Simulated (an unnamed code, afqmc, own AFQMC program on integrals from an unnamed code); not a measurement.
Timings for ZrS: PBE, CCSD(T) and more

ZrS has 2 atoms, and is taken here as neutral and with spin multiplicity 3, which need not be its ground state. A run at the CCSD(T)/def2-QZVPP level (151 basis functions) finished in 24 s in the unnamed code, on one NVIDIA H100 GPU and 1 thread of an AMD EPYC 7R13 (Zen 3).

Neighbour distances: Zr–S 2.18 Å. Single points, computed with the unnamed code. Settings: unrestricted; core potential.

Method    Basis                       Energy (hartree)  Correlation energy (hartree)  Wall time  Hardware                                           Notes
LDA       def2-SVP (49 functions)     −443.58904        –                             4.6 s      1 thread, Arm Neoverse V1
PBE       def2-SVP (49 functions)     −444.91958        –                             11 s       1 thread, Arm Neoverse V1
r²SCAN    def2-SVP (49 functions)     −445.07478        –                             32 s       1 thread, Arm Neoverse V1
HF        def2-SVP (49 functions)     −443.91900        –                             2.0 s      1 thread, Arm Neoverse V1
B3LYP     def2-SVP (49 functions)     −445.10575        –                             3.3 s      1 thread, Arm Neoverse V1
PBE0      def2-SVP (49 functions)     −444.92369        –                             3.2 s      1 thread, Arm Neoverse V1
ωB97M-V   def2-SVP (49 functions)     −444.95922        –                             20 s       1 thread, Arm Neoverse V1
B2PLYP    def2-SVP (49 functions)     −444.77388        –                             5.5 s      1 thread, Arm Neoverse V1                          9 frozen orbitals
MP2       def2-SVP (49 functions)     −444.24336        −0.32436                      3.3 s      1 thread, Arm Neoverse V1                          5 frozen orbitals
RPA@PBE   def2-SVP (49 functions)     −444.23006        −0.33919                      15 s       1 thread, Arm Neoverse V1                          9 frozen orbitals
CCSD(T)   def2-SVP (49 functions)     −444.13188        −0.21288                      18 s       1 thread, Arm Neoverse V1                          9 frozen orbitals
CCSD(T)   def2-QZVPP (151 functions)  −444.37407        −0.29256                      24 s       1 × NVIDIA H100 + 1 thread, AMD EPYC 7R13 (Zen 3)  9 frozen orbitals
CCSDT(Q)  def2-SVP (49 functions)     −444.13379        −0.21479                      50 s       1 thread, Arm Neoverse V1                          9 frozen orbitals

No ratio to PBE/def2-SVP is drawn for the higher levels, because of different hardware or settings or searches for a lower state. CCSDT(Q)/def2-SVP lies 1.91 millihartree below CCSD(T)/def2-SVP.

The geometry is the same as above. Single points, run with afqmc (an in-house AFQMC program). Settings: def2-SVP (49 functions); unrestricted; 10 correlated electrons; integrals made beforehand.

Method    Energy (hartree)  Hardware                                            Notes
AFQMC/HF  −444.13119        1 thread, Arm Neoverse V2                           phaseless, with the HF trial state; statistical error 2.55 millihartree
AFQMC/HF  −444.13200        1 × NVIDIA H100 + 2 threads, AMD EPYC 7R13 (Zen 3)  phaseless, with the HF trial state; statistical error 0.90 millihartree

The CCSD(T)/def2-QZVPP run was launched with:
    dft run in.yaml --threads 1 --pin off --events-out ev --progress --plain --max-ram 16896MiB --backend cuda --devices 0, --max-vram 18GiB

Each time is the wall time of a single run on a shared host, where other jobs can slow it. Other jobs may have used the GPU too. The times of the unnamed code are those of a development build of December 2026. Unless noted, its times include a search for a lower state from other starts. The results hold for the settings shown, and need not be converged.
